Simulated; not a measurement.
# How long does CCSD(T) take for C3H8GeS?

C3H8GeS (SMILES S[C]1([GeH3])CC1) has 13 atoms, and is taken here as neutral and with spin multiplicity 1. A run at the CCSD(T)/def2-SVP level (132 basis functions) finished in 60 s, on 2 threads of an AMD EPYC (Zen 3). Every run below took under five minutes.

Neighbour distances include: Ge–C 1.96 Å, C–S 1.82 Å, C–C 1.50 to 1.52 Å, Ge–H 1.55 to 1.56 Å. Single points, computed with an electronic-structure code. Hardware for each run: 2 threads of an AMD EPYC (Zen 3).
- MP2 (def2-TZVPP, 295 functions; 17 frozen orbitals): 29 s; energy −2592.11553 hartree, correlation energy −0.95190 hartree
- CCSD(T) (def2-SVP, 132 functions; 17 frozen orbitals): 60 s; energy −2591.50566 hartree, correlation energy −0.86935 hartree

No ratio is drawn from the two times, since the runs differ in settings.

Another geometry was used too. Neighbour distances include: Ge–C 1.96 Å, C–S 1.81 Å, C–C 1.49 to 1.50 Å, Ge–H 1.49 to 1.50 Å. Single point, computed with an electronic-structure code. Settings: def2-SVP (132 functions); no search from other starts. r²SCAN-D4 took 6.6 s on 2 threads of an AMD EPYC (Zen 3). Result: energy −2593.70489 hartree, HOMO–LUMO gap 5.68 eV.

The CCSD(T)/def2-SVP run was launched with `dft run input.yaml --threads 2 --pin off --max-ram 5220MiB --events-out events.jsonl --progress --plain --runs-dir runs`.

Times are wall-clock times, each measured once on a shared host, where other jobs can slow it. The program was a development build of December 2026, and later builds may differ in speed. Unless noted, its times include a search for a lower state from other starts. Results belong to these settings; their convergence is not shown here.
